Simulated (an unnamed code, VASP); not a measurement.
# Timings for Si63Bi: PBEsol, HSE06 and more

The system is a supercell of composition Si63Bi with a charge of +1 per cell. A run at the HSE06 level (64 atoms, 1×1×1 shifted k mesh) finished in 11 s in the unnamed code, on one NVIDIA GB200 GPU and 8 threads of an Arm Neoverse V2.

Cell: 64 atoms, edges of 10.866 Å, angles of 90°, 20.04 Å³ per atom. Single points with forces, populations and analysis of states, run with the unnamed code. Settings: a 1×1×1 shifted k mesh; no spin polarisation; symmetry off. Each run used one NVIDIA GB200 GPU and 8 threads of an Arm Neoverse V2.
- r²SCAN (plane waves to 500 eV with PAW): 3.1 s; gap 1.25 eV, largest force 0.083 eV/Å
- HSE06 (plane waves to 420 eV with PAW): 11 s; gap 1.66 eV, largest force 0.138 eV/Å

No ratio is drawn from the two times, since the runs differ in settings.

The cell is the same as above. Single points with forces and stress, computed with VASP 6.6.1. Settings: a 1×1×1 shifted k mesh; no spin polarisation; symmetry off.
- PBEsol (plane waves to 400 eV with PAW (Bi_d, Si)): largest force 0.145 eV/Å
- r²SCAN (plane waves to 440 eV with PAW (Bi_d, Si)): largest force 0.215 eV/Å

Starting cell: 64 atoms, edges of 10.866 Å, angles of 90°, 20.04 Å³ per atom. Its atoms' positions may differ from those above. Relaxation of the atoms, computed with the unnamed code. Further output: populations and analysis of states. Settings: plane waves to 420 eV with PAW; a 1×1×1 shifted k mesh; no spin polarisation; symmetry off. HSE06 took 16 s on one NVIDIA GB200 GPU and 8 threads of an Arm Neoverse V2. Result: gap 1.67 eV.

The HSE06 (single point) run was launched with `dft run in.yaml --threads 8 --pin off --max-ram 118750MiB --runs-dir r --events-out ev --progress --plain --backend cuda --devices 0, --max-vram 170GiB`.

Each time is the wall time of a single run on a host shared with other jobs, which makes it rough. Other jobs may have used the GPU too. The times of the unnamed code are those of a development build of December 2026. Gaps lie between the cell's highest filled and lowest empty level on the k mesh. Results belong to these settings; their convergence is not shown here.
